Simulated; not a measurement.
# CH5GaO2Si at 2 levels of theory: results, times and hardware

CH5GaO2Si has 10 atoms, and is taken here with a charge of +1 and with spin multiplicity 2. A run at the B2GP-PLYP/cc-pVTZ-DK level (237 basis functions) finished in 14 s, on 4 threads of an AMD EPYC 9R05.

Neighbour distances include: Ga–Si 2.77 Å, Ga–O 1.73 to 2.25 Å, Ga–C 1.83 Å, Si–O 1.69 Å. The geometry need not be a minimum. Single point with forces, run with an electronic-structure code. Settings: aug-cc-pVTZ (362 functions); unrestricted. PBE-D4 took 21 s on 4 threads of an AMD EPYC 9R05. Result: energy −2405.04506 hartree.

Another geometry was used too. Neighbour distances include: Ga–Si 2.62 Å, Ga–O 1.81 to 2.15 Å, Ga–C 1.63 Å, Si–O 2.00 Å. The geometry need not be a minimum. Single point with forces, computed with an electronic-structure code. Settings: cc-pVTZ-DK (237 functions); unrestricted; density fitting. B2GP-PLYP (17 frozen orbitals) took 14 s on 4 threads of an AMD EPYC 9R05. Result: energy −2424.39237 hartree.

The B2GP-PLYP/cc-pVTZ-DK run was launched with `dft run in.yaml --threads 4 --pin off --events-out ev --progress --plain --max-ram 10444MiB`.

Times are wall-clock times, each measured once on a shared host, where other jobs can slow it. The times of the program are those of a development build of December 2026. Unless noted, its times include a search for a lower state from other starts. The results hold for the settings shown, and need not be converged.
